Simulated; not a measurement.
# C2H5NSi: results and run times by method

C2H5NSi has 9 atoms, and is taken here as neutral and with spin multiplicity 1. A run at the CCSD(T)/def2-TZVPP level (205 basis functions) finished in 57 s, on 2 threads of an Arm Neoverse V2.

Neighbour distances include: Si–N 2.01 Å, Si–C 1.86 Å, C–N 1.47 Å, C–C 1.32 Å. Single points, computed with an electronic-structure code. Settings: def2-TZVPP (205 functions). Each run used 2 threads of an Arm Neoverse V2.

| Method | Energy (hartree) | Correlation energy (hartree) | HOMO–LUMO gap (eV) | Wall time | Notes |
| --- | --- | --- | --- | --- | --- |
| PBE-D4 | −423.13191 | – | – | 1.9 s |  |
| r²SCAN-D4 | −423.33622 | – | – | 3.9 s |  |
| B3LYP-D4 | −423.48019 | – | – | 2.4 s |  |
| PBE0-D4 | −423.16602 | – | 5.31 | 2.7 s |  |
| ωB97M-V | −423.36569 | – | – | 8.0 s |  |
| CCSD(T) | −422.71389 | −0.71282 | – | 57 s | 8 frozen orbitals |

At the same numerical settings on the same kind of machine, r²SCAN-D4 took about 2.0 times as long as PBE-D4, ωB97M-V about 4.2 times and CCSD(T) about 30 times.

The CCSD(T) run was launched with `dft run in.yaml --threads 2 --pin off --events-out ev --progress --plain --max-ram 4352MiB`.

Times are wall-clock times, each measured once on a host shared with other jobs, which makes it rough. The program was a development build of December 2026, and later builds may differ in speed. Unless noted, its times include a search for a lower state from other starts. The results hold for the settings shown, and need not be converged.
